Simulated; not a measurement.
# Timings for C7H18O4Ti: PBE, PBE0 and more

C7H18O4Ti has 30 atoms, and is taken here as neutral and with spin multiplicity 3, which need not be its ground state. A run at the PBE0-D4/def2-SVP level (275 basis functions) took 60 s, on 4 threads of an Arm Neoverse V2. Every run below took under five minutes.

Neighbour distances: Ti–O 1.80 to 1.81 Å, C–O 1.40 to 1.43 Å, C–C 1.54 Å, C–H 1.11 to 1.12 Å. Single points, run with an electronic-structure code. Settings: def2-SVP (275 functions); unrestricted; no search from other starts. Each run used 4 threads of an Arm Neoverse V2.

| Method | Energy (hartree) | Wall time | Notes |
| --- | --- | --- | --- |
| PBE-D4 | −1426.55276 | 36 s | started from an earlier run |
| r²SCAN-D4 | −1427.10510 | 45 s | started from an earlier run |
| PBE0-D4 | −1426.59321 | 60 s |  |

No ratio to PBE-D4 is drawn for r²SCAN-D4 or PBE0-D4, because of different settings or a start from an earlier run.

The PBE0-D4 run was launched with `dft run in.yaml --threads 4 --pin off --events-out ev --progress --plain --max-ram 6963MiB`.

Times are wall-clock times, each measured once on a shared host, where other jobs can slow it. The times of the program are those of a development build of December 2026. The results hold for the settings shown, and need not be converged.
